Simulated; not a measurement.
# How long does r²SCAN take for BGeSi2NH10?

BGeSi2NH10 (SMILES B[SiH2]N[SiH2][GeH3]) has 15 atoms, and is taken here as neutral and with spin multiplicity 1. A run at the r²SCAN-D4/def2-SVP level (146 basis functions) took 6.0 s, on 2 threads of an Intel Xeon at 2.5 GHz (Skylake/Cascade Lake). Every run below took under ten seconds.

Neighbour distances include: Ge–Si 2.33 Å, Si–N 1.73 to 1.75 Å, B–Si 1.95 Å, Ge–H 1.50 to 1.51 Å. Single points, run with an electronic-structure code. Each one ran with 2 threads of an Intel Xeon at 2.5 GHz (Skylake/Cascade Lake).

| Method | Basis | Energy (hartree) | HOMO–LUMO gap (eV) | Wall time | Notes |
| --- | --- | --- | --- | --- | --- |
| r²SCAN-D4 | def2-SVP (146 functions) | −2740.96861 | 2.73 | 6.0 s | no search from other starts |
| HF | STO-3G (56 functions) | −2706.93667 | – | 1.2 s |  |

No ratio is drawn from the two times, since the runs differ in settings.

The r²SCAN-D4/def2-SVP run was launched with `dft run input.yaml --threads 2 --pin off --max-ram 5220MiB --events-out events.jsonl --progress --plain --runs-dir runs`.

Times are wall-clock times, each measured once on a host shared with other jobs, which makes it rough. The times of the program are those of a development build of December 2026. Unless noted, its times include a search for a lower state from other starts. Results belong to these settings; their convergence is not shown here.
